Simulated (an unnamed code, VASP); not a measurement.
# The cost of calculations on LuCuSe2

The system is a crystal of composition LuCuSe2. A relaxation of cell and atoms at the r²SCAN+rVV10 level (8 atoms, 6×6×6 k mesh) needed 2.1 min in the unnamed code, on 4 threads of an Arm Neoverse V2.

Starting cell: 8 atoms, space group I4_1/amd, edges of 6.646 Å, angles of 131.3°, 131.3° and 71.3°, 20.25 Å³ per atom. Relaxation of cell and atoms, computed with the unnamed code. Settings: plane waves to 500 eV with PAW; a 6×6×6 k mesh; no spin polarisation. r²SCAN+rVV10 took 2.1 min on 4 threads of an Arm Neoverse V2. Result: relaxed volume 20.78 Å³/atom, gap 0.58 eV.

The cell is the same as at the start above. Single point with forces and stress, run with VASP 6.6.1. Settings: plane waves to 600 eV with PAW (Cu, Lu, Se); a 6×6×6 k mesh; no spin polarisation; PBEsol. Result: gap 0.30 eV, pressure 0.4 GPa, largest force 0.013 eV/Å.

The r²SCAN+rVV10 run was launched with `dft run input.yaml --threads 4 --pin off --max-ram 4608MiB --backend cpu --events-out ev --progress --plain --runs-dir out`.

Each time is the wall time of a single run on a host shared with other jobs, which makes it rough. The unnamed code was a development build of December 2026, and later builds may differ in speed. Gaps are read on the k mesh, which can miss the band edges. Results belong to these settings; their convergence is not shown here.
